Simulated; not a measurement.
The cost of calculations on C24H14S8

C24H14S8 (SMILES Sc1ccc(-c2ccc(-c3ccc(-c4ccc(-c5ccc(-c6ccc(S)s6)s5)s4)s3)s2)s1) has 46 atoms, and is taken here as neutral and with spin multiplicity 3, which need not be its ground state. A run at the PBE0-D4/def2-SVP level (550 basis functions) took 21 s, on one NVIDIA H100 GPU and 2 threads of an AMD EPYC 7R13 (Zen 3). Every run below took under a minute.

Neighbour distances: C–S 1.75 to 1.76 Å, C–C 1.39 to 1.44 Å, S–H 1.37 Å, C–H 1.10 Å. Single points, run with an electronic-structure code. Settings: def2-SVP (550 functions); unrestricted; no search from other starts; density fitting. Each one ran with one NVIDIA H100 GPU and 2 threads of an AMD EPYC 7R13 (Zen 3).

Method   Energy (hartree)  Wall time  Notes
PBE-D4   −4104.39219       8.5 s      started from an earlier run
PBE0-D4  −4104.67877       21 s

No ratio is drawn from the two times, since the runs differ in settings.

The PBE0-D4 run was launched with:
    dft run in.yaml --threads 2 --pin off --events-out ev --progress --plain --max-ram 20480MiB --backend cuda --devices 0, --max-vram 18GiB

Times are wall-clock times, each measured once on a shared host, where other jobs can slow it. Other jobs may have used the GPU too. The times of the program are those of a development build of December 2026. Results belong to these settings; their convergence is not shown here.
